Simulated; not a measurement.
# How long does CCSD(T) take for C3H7AlN2?

C3H7AlN2 has 13 atoms, and is taken here as neutral and with spin multiplicity 1. A run at the CCSD(T)/def2-SVP level (123 basis functions) finished in 36 s, on 2 threads of an Intel Xeon at 2.5 GHz (Skylake/Cascade Lake). Every run below took under a minute.

Neighbour distances include: Al–N 1.99 Å, Al–C 1.95 to 2.02 Å, C–N 1.17 to 1.53 Å, C–C 1.44 Å. Single points, computed with an electronic-structure code. Each run used 2 threads of an Intel Xeon at 2.5 GHz (Skylake/Cascade Lake).
- MP2 (def2-TZVPP, 295 functions; 10 frozen orbitals): 29 s; energy −469.57188 hartree, correlation energy −0.98249 hartree
- CCSD(T) (def2-SVP, 123 functions; 10 frozen orbitals): 36 s; energy −469.12543 hartree, correlation energy −0.88032 hartree

No ratio is drawn from the two times, since the runs differ in settings.

Another geometry was used too. Neighbour distances include: Al–N 2.01 Å, Al–C 1.98 to 2.02 Å, C–N 1.15 to 1.53 Å, C–C 1.43 Å. Single point, run with an electronic-structure code. Settings: def2-SVP (123 functions); no search from other starts. r²SCAN-D4 took 8.8 s on 2 threads of an Intel Xeon at 2.5 GHz (Skylake/Cascade Lake). Result: energy −470.03500 hartree, HOMO–LUMO gap 6.13 eV.

The CCSD(T)/def2-SVP run was launched with `dft run input.yaml --threads 2 --pin off --max-ram 5220MiB --events-out events.jsonl --progress --plain --runs-dir runs`.

Each time is the wall time of a single run on a host shared with other jobs, which makes it rough. The program was a development build of December 2026, and later builds may differ in speed. Unless noted, its times include a search for a lower state from other starts. Results belong to these settings; their convergence is not shown here.
